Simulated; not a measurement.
# How long does r²SCAN take for CH8AlBOSi?

CH8AlBOSi (SMILES B[O][AlH][SiH2]C) has 13 atoms, and is taken here as neutral and with spin multiplicity 1. A run at the r²SCAN-D4/def2-SVP level (118 basis functions) needed 2.3 s, on 2 threads of an Intel Xeon at 2.7 GHz. Every run below took under ten seconds.

Neighbour distances include: Al–Si 2.42 Å, Al–O 1.67 Å, Si–C 1.92 Å, B–O 1.33 Å. Single points, computed with an electronic-structure code. Hardware for each run: 2 threads of an Intel Xeon at 2.7 GHz.

| Method | Basis | Energy (hartree) | Wall time | Notes |
| --- | --- | --- | --- | --- |
| r²SCAN-D4 | def2-SVP (118 functions) | −674.57507 | 2.3 s | no search from other starts |
| HF | STO-3G (41 functions) | −665.01195 | 0.33 s |  |

No ratio is drawn from the two times, since the runs differ in settings.

The r²SCAN-D4/def2-SVP run was launched with `dft run input.yaml --threads 2 --pin off --max-ram 4350MiB --events-out events.jsonl --progress --plain --runs-dir runs`.

Times are wall-clock times, each measured once on a shared host, where other jobs can slow it. The program was a development build of December 2026, and later builds may differ in speed. Unless noted, its times include a search for a lower state from other starts. Results belong to these settings; their convergence is not shown here.
